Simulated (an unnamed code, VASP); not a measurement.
# Al8As8 at 2 levels of theory: results, times and hardware

The system is a slab of composition Al8As8. A run at the HSE06 level (16 atoms, 3×4×1 k mesh) finished in 10 s in the unnamed code, on one NVIDIA GB200 GPU and 8 threads of an Arm Neoverse V2.

Cell: 16 atoms, edges of 6.579, 4.004 and 24.559 Å, angles of 90°. Single point with forces, populations and analysis of states, run with the unnamed code. Settings: plane waves to 420 eV with PAW; a 3×4×1 k mesh; no spin polarisation. HSE06 took 10 s on one NVIDIA GB200 GPU and 8 threads of an Arm Neoverse V2. Result: gap 2.12 eV, largest force 0.159 eV/Å.

The cell is the same as above. Single point with forces and stress, computed with VASP 6.6.1. Settings: plane waves to 400 eV with PAW (Al, As); a 4×6×1 k mesh; no spin polarisation. PBEsol result: gap 1.46 eV, largest force 0.043 eV/Å.

The HSE06 run was launched with `dft run in.yaml --threads 8 --pin off --max-ram 118750MiB --runs-dir r --events-out ev --progress --plain --backend cuda --devices 0, --max-vram 170GiB`.

Times are wall-clock times, each measured once on a shared host, where other jobs can slow it. Other jobs may have used the GPU too. The times of the unnamed code are those of a development build of December 2026. Gaps lie between the cell's highest filled and lowest empty level on the k mesh. Results belong to these settings; their convergence is not shown here.
